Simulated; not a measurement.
# The cost of calculations on Si2H7Cl

Si2H7Cl has 10 atoms, and is taken here as neutral and with spin multiplicity 1. A run at the CCSD(T)/def2-TZVPP level (224 basis functions) needed 56 s, on 4 threads of an Intel Xeon at 2.5 GHz. Every run below took under a minute.

Neighbour distances: Si–Cl 2.54 Å, Si–Si 2.33 Å, Si–H 1.48 to 1.72 Å. No bond of normal length joins Si2H6Cl and H, which come within 0.88 Å. The geometry comes from a search for a transition state. Single points, computed with an electronic-structure code. Each run used 4 threads of an Intel Xeon at 2.5 GHz.

| Method | Basis | Energy (hartree) | Correlation energy (hartree) | HOMO–LUMO gap (eV) | Wall time | Notes |
| --- | --- | --- | --- | --- | --- | --- |
| LDA | def2-TZVPP (224 functions) | −1039.48001 | – | – | 1.9 s |  |
| PBE-D4 | def2-TZVPP (224 functions) | −1042.86277 | – | – | 2.9 s |  |
| B97M-V | def2-TZVPP (224 functions) | −1043.08660 | – | – | 10 s |  |
| r²SCAN-D4 | def2-TZVPP (224 functions) | −1043.27074 | – | – | 4.7 s |  |
| HF | STO-3G (34 functions) | −1029.71010 | – | – | 0.21 s |  |
| B3LYP-D4 | def2-TZVPP (224 functions) | −1043.43470 | – | – | 4.0 s |  |
| PBE0-D4 | def2-TZVPP (224 functions) | −1042.95948 | – | 6.11 | 4.3 s |  |
| ωB97M-V | def2-TZVPP (224 functions) | −1043.25788 | – | – | 10 s |  |
| B2PLYP | def2-TZVPP (224 functions) | −1042.96808 | – | – | 7.0 s | 15 frozen orbitals |
| MP2 | def2-QZVPP (420 functions) | −1041.94931 | −0.53430 | – | 25 s | 15 frozen orbitals |
| RPA@PBE | def2-TZVPP (224 functions) | −1042.25870 | −0.92982 | – | 5.5 s | 15 frozen orbitals |
| CCSD(T) | def2-TZVPP (224 functions) | −1041.96027 | −0.57686 | – | 56 s | 15 frozen orbitals |

On like hardware and at like settings, B2PLYP/def2-TZVPP took about 2.4 times as long as PBE-D4/def2-TZVPP, RPA@PBE/def2-TZVPP about 1.9 times and CCSD(T)/def2-TZVPP about 19 times. No ratio to PBE-D4/def2-TZVPP is drawn for MP2/def2-QZVPP, since the runs differ in settings.

The CCSD(T)/def2-TZVPP run was launched with `dft run in.yaml --threads 4 --pin off --events-out ev --progress --plain --max-ram 9574MiB`.

Times are wall-clock times, each measured once on a shared host, where other jobs can slow it. The program was a development build of December 2026, and later builds may differ in speed. Unless noted, its times include a search for a lower state from other starts. Results belong to these settings; their convergence is not shown here.
